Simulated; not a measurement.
What PBE and G₀W₀@PBE cost for MgHfN2

The system is a crystal of composition MgHfN2. A run at the G₀W₀@PBE level (4 atoms, 6×6×4 k mesh) needed 24 min, on 2 threads of an Arm Neoverse V2.

Cell: 4 atoms, space group P-6m2, edges of 3.684, 3.684 and 4.373 Å, angles of 90°, 90° and 120°, 12.85 Å³ per atom. Single points, run with an electronic-structure code. Settings: plane waves to 420 eV with PAW; a 6×6×4 k mesh; no spin polarisation.

Method      Gap (eV)  Pressure (GPa)  Wall time  Hardware                    Notes
PBE         0.71      3.4             1.4 s      4 threads, Arm Neoverse V1  also forces, stress and fields on a grid
HSE06       1.76      −0.1            28 s       4 threads, Arm Neoverse V1  also forces and stress
G₀W₀@HSE06  1.99      –               6.2 min    2 threads, Arm Neoverse V2  193 empty bands; screening to 140 eV; contour deformation
G₀W₀@LDA    1.63      –               4.4 min    2 threads, Arm Neoverse V2  193 empty bands; screening to 140 eV; contour deformation
G₀W₀@PBE    1.65      –               24 min     2 threads, Arm Neoverse V2  355 empty bands; screening to 210 eV; contour deformation

No ratio to PBE is drawn for the higher levels, since the runs differ in hardware or settings. From PBE to HSE06 the gap goes from 0.71 to 1.76 eV. The 1.99 eV of G₀W₀@HSE06 is a quasiparticle gap; its starting point has 1.76 eV.

The G₀W₀@PBE run was launched with:
    dft run input.yaml --threads 2 --pin off --max-ram 3686MiB --backend cpu --events-out ev --progress --plain --runs-dir out

Times are wall-clock times, each measured once on a shared host, where other jobs can slow it. The program was a development build of December 2026, and later builds may differ in speed. Gaps are read on the k mesh, which can miss the band edges. The results hold for the settings shown, and need not be converged.
